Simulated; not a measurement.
# The cost of calculations on NaMgPH2

NaMgPH2 (SMILES [Na][Mg][PH2]) has 5 atoms, and is taken here as neutral and with spin multiplicity 1. A run at the CCSD(T)/def2-TZVPP level (134 basis functions) finished in 28 s, on 1 thread of an Arm Neoverse V2. Every run below took under a minute.

Neighbour distances: Mg–P 2.52 Å, Na–Mg 2.98 Å, P–H 1.43 Å. Single points, computed with an electronic-structure code. Hardware for each run: 1 thread of an Arm Neoverse V2.

| Method | Basis | Energy (hartree) | Correlation energy (hartree) | HOMO–LUMO gap (eV) | Dipole (D) | Wall time | Notes |
| --- | --- | --- | --- | --- | --- | --- | --- |
| PBE0 | def2-TZVPD (131 functions) | −704.60393 | – | 2.99 | 7.72 | 3.9 s | also forces |
| CCSD(T) | def2-TZVPP (134 functions) | −703.96583 | −0.58435 | – | – | 28 s | 7 frozen orbitals |

No ratio is drawn from the two times, since the runs differ in settings.

Another geometry was used too. Neighbour distances: Mg–P 2.53 Å, Na–Mg 2.74 Å, P–H 1.39 Å. Single point, computed with an electronic-structure code. Settings: def2-SVP (61 functions); no search from other starts. r²SCAN-D4 took 1.6 s on 1 thread of an Arm Neoverse V2. Result: energy −704.59914 hartree.

The CCSD(T)/def2-TZVPP run was launched with `dft run input.yaml --threads 1 --pin off --max-ram 2610MiB --events-out events.jsonl --progress --plain --runs-dir runs`.

Times are wall-clock times, each measured once on a shared host, where other jobs can slow it. The program was a development build of December 2026, and later builds may differ in speed. Unless noted, its times include a search for a lower state from other starts. Results belong to these settings; their convergence is not shown here.
